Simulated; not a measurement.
What PBE and PBE0 cost for CH4Cl2SiTe

CH4Cl2SiTe (SMILES [SiH3]C(Cl)(Cl)[TeH]) has 9 atoms, and is taken here as neutral and with spin multiplicity 3, which need not be its ground state. A run at the PBE0/def2-TZVPD level (267 basis functions) finished in 18 s, on 4 threads of an Intel Xeon Platinum 8375C (Ice Lake).

Neighbour distances include: C–Te 2.17 Å, C–Cl 1.77 to 1.78 Å, Si–C 1.90 Å, Te–H 1.66 Å. Single points, run with an electronic-structure code. Settings: unrestricted; core potential. Each one ran with 4 threads of an Intel Xeon Platinum 8375C (Ice Lake).

Method              Basis                        Energy (hartree)  Dipole (D)  Wall time  Notes
PBE                 def2-mTZVPP (156 functions)  −1517.73398       –           11 s
PBE0                def2-TZVPD (267 functions)   −1520.94800       1.66        18 s       scalar-relativistic; also forces
revPBE0-D3(BJ)-ATM  def2-mTZVP (133 functions)   −1518.16653       –           5.5 s

No ratio to PBE/def2-mTZVPP is drawn for PBE0/def2-TZVPD or revPBE0-D3(BJ)-ATM/def2-mTZVP, since the runs differ in settings.

The PBE0/def2-TZVPD run was launched with:
    dft run in.yaml --threads 4 --pin off --events-out ev --progress --plain --max-ram 10444MiB

Times are wall-clock times, each measured once on a host shared with other jobs, which makes it rough. The times of the program are those of a development build of December 2026. Unless noted, its times include a search for a lower state from other starts. Results belong to these settings; their convergence is not shown here.
